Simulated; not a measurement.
# How long does PBE0 take for C8H7Cl?

C8H7Cl (SMILES C=C(Cl)c1ccccc1) has 16 atoms, and is taken here as neutral and with spin multiplicity 3, which need not be its ground state. A run at the PBE0/def2-SVPD level (243 basis functions) finished in 23 s, on 4 threads of an Arm Neoverse V1.

Neighbour distances: C–Cl 1.75 Å, C–C 1.34 to 1.48 Å, C–H 1.09 Å. Single point, computed with an electronic-structure code. Settings: def2-SVPD (243 functions); unrestricted. PBE0 took 23 s on 4 threads of an Arm Neoverse V1. Result: energy −768.25556 hartree.

Another geometry was used too. Neighbour distances: C–Cl 1.74 Å, C–C 1.33 to 1.46 Å, C–H 1.07 to 1.08 Å. Single point, computed with an electronic-structure code. Settings: def2-SVP (165 functions); unrestricted; no search from other starts. r²SCAN-D4 took 7.5 s on 4 threads of an Arm Neoverse V1. Result: energy −768.55498 hartree.

The PBE0/def2-SVPD run was launched with `dft run input.yaml --threads 4 --pin off --max-ram 7830MiB --events-out events.jsonl --progress --plain --runs-dir runs`.

Times are wall-clock times, each measured once on a host shared with other jobs, which makes it rough. The program was a development build of December 2026, and later builds may differ in speed. Unless noted, its times include a search for a lower state from other starts. Results belong to these settings; their convergence is not shown here.
